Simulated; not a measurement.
# AsN2H3: results and run times by method

AsN2H3 (SMILES N#N.[AsH3]) has 6 atoms, and is taken here as neutral and with spin multiplicity 1. A run at the CCSD(T)/def2-TZVPPD level (179 basis functions) took 51 s, on 2 threads of an Arm Neoverse V2. Every run below took under a minute.

Neighbour distances: N–N 1.09 Å, As–H 1.52 Å. No bond of normal length joins N2 and AsH3, which come within 3.52 Å. Single points, run with an electronic-structure code. Each one ran with 2 threads of an Arm Neoverse V2.

| Method | Basis | Energy (hartree) | Correlation energy (hartree) | HOMO–LUMO gap (eV) | Wall time | Notes |
| --- | --- | --- | --- | --- | --- | --- |
| BLYP-D4 | def2-TZVPPD (179 functions) | −2347.27005 | – | – | 1.8 s |  |
| PBE-D4 | def2-TZVPPD (179 functions) | −2346.77294 | – | – | 1.8 s |  |
| B97M-V | def2-TZVPPD (179 functions) | −2346.80606 | – | – | 6.5 s |  |
| r²SCAN-D4 | def2-TZVPPD (179 functions) | −2347.16402 | – | – | 2.8 s |  |
| HF | STO-3G (31 functions) | −2318.50171 | – | – | 0.10 s |  |
| B3LYP-D4 | def2-TZVPPD (179 functions) | −2347.28899 | – | – | 2.3 s |  |
| HSE06-D4 | def2-TZVPPD (179 functions) | −2346.83115 | – | – | 2.5 s |  |
| PBE0-D4 | def2-TZVPPD (179 functions) | −2346.83527 | – | 7.22 | 2.0 s |  |
| B2PLYP | def2-TZVPPD (179 functions) | −2346.78927 | – | – | 3.7 s | 11 frozen orbitals |
| MP2 | def2-QZVPPD (320 functions) | −2345.93907 | −0.96857 | – | 11 s | 11 frozen orbitals |
| CCSD(T) | def2-TZVPPD (179 functions) | −2345.62809 | −0.70703 | – | 51 s | 11 frozen orbitals |

At the same numerical settings on the same kind of machine, PBE0-D4/def2-TZVPPD took about 1.1 times as long as PBE-D4/def2-TZVPPD, B2PLYP/def2-TZVPPD about 2.1 times and CCSD(T)/def2-TZVPPD about 29 times. No ratio to PBE-D4/def2-TZVPPD is drawn for MP2/def2-QZVPPD, since the runs differ in settings.

The CCSD(T)/def2-TZVPPD run was launched with `dft run in.yaml --threads 2 --pin off --events-out ev --progress --plain --max-ram 5222MiB`.

Times are wall-clock times, each measured once on a host shared with other jobs, which makes it rough. The times of the program are those of a development build of December 2026. Unless noted, its times include a search for a lower state from other starts. The results hold for the settings shown, and need not be converged.
